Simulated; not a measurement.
The cost of calculations on C3H10SSn

C3H10SSn has 15 atoms, and is taken here as neutral and with spin multiplicity 1. A run at the CCSD(T)/def2-SVP level (136 basis functions) took 13 s, on one NVIDIA H100 GPU and 2 threads of an AMD EPYC 7R13 (Zen 3), building on an earlier run. Every run below took under a minute.

Neighbour distances: Sn–S 2.47 Å, Sn–C 2.17 Å, S–H 1.36 Å, C–H 1.11 Å. Single points, computed with an electronic-structure code. Settings: no search from other starts.

Method      Basis                      Energy (hartree)  Correlation energy (hartree)  HOMO–LUMO gap (eV)  Dipole (D)  Wall time  Hardware                                            Notes
LDA         def2-TZVP (240 functions)  −730.03981        –                             4.58                –           2.8 s      2 threads, AMD EPYC 7R13 (Zen 3)                    core potential; started from an earlier run
PBE-D4      def2-TZVP (240 functions)  −732.57880        –                             4.69                –           3.6 s      2 threads, AMD EPYC 7R13 (Zen 3)                    core potential; started from an earlier run
B97M-V      def2-TZVP (240 functions)  −732.82010        –                             5.29                –           15 s       2 threads, AMD EPYC 7R13 (Zen 3)                    core potential; started from an earlier run
r²SCAN-D4   def2-TZVP (240 functions)  −732.89927        –                             5.28                2.48        9.5 s      2 threads, AMD EPYC 7R13 (Zen 3)                    core potential; started from an earlier run; also forces
HF          STO-3G (61 functions)      −6474.59413       –                             15.90               –           1.0 s      2 threads, AMD EPYC 7R13 (Zen 3)
PBE0-D4     def2-TZVP (240 functions)  −732.64524        –                             6.81                –           6.5 s      2 threads, AMD EPYC 7R13 (Zen 3)                    core potential; started from an earlier run
r²SCANh-D4  def2-TZVP (240 functions)  −732.88200        –                             6.04                –           10 s       2 threads, AMD EPYC 7R13 (Zen 3)                    core potential; started from an earlier run
MP2         def2-TZVP (240 functions)  −731.41521        −1.02262                      –                   –           8.0 s      2 threads, AMD EPYC 7R13 (Zen 3)                    12 frozen orbitals; core potential; started from an earlier run
RPA@PBE     def2-TZVP (240 functions)  −731.98274        −1.65082                      –                   –           13 s       2 threads, AMD EPYC 7R13 (Zen 3)                    12 frozen orbitals; core potential; started from an earlier run
CCSD(T)     def2-SVP (136 functions)   −730.89854        −0.78441                      –                   –           13 s       1 × NVIDIA H100 + 2 threads, AMD EPYC 7R13 (Zen 3)  12 frozen orbitals; core potential; started from an earlier run

No ratio to PBE-D4/def2-TZVP is drawn for the higher levels, because of different hardware or settings or a start from an earlier run. A busy host probably lengthened the run of CCSD(T)/def2-SVP.

Another geometry was used too. Neighbour distances: Sn–S 2.44 Å, Sn–C 2.15 Å, S–H 1.35 Å, C–H 1.10 Å. Single points, run with an electronic-structure code. Settings: def2-TZVPP; core potential. Hardware for each run: 8 threads of an Intel Xeon Platinum 8488C (Sapphire Rapids).

Method    Energy (hartree)  Dipole (D)  Wall time  Notes
PBE-D4    −732.58346        2.33        2.3 s      also forces
PBE-QIDH  −732.34722        –           5.7 s

No cost ratio is given, since the runs differ in settings.

The CCSD(T)/def2-SVP run was launched with:
    dft run in.yaml --threads 2 --pin off --events-out ev --progress --plain --max-ram 32768MiB --backend cuda --devices 0, --max-vram 18GiB

Times are wall-clock times, each measured once on a shared host, where other jobs can slow it. Other jobs may have used the GPU too. The program was a development build of December 2026, and later builds may differ in speed. Unless noted, its times include a search for a lower state from other starts. Results belong to these settings; their convergence is not shown here.
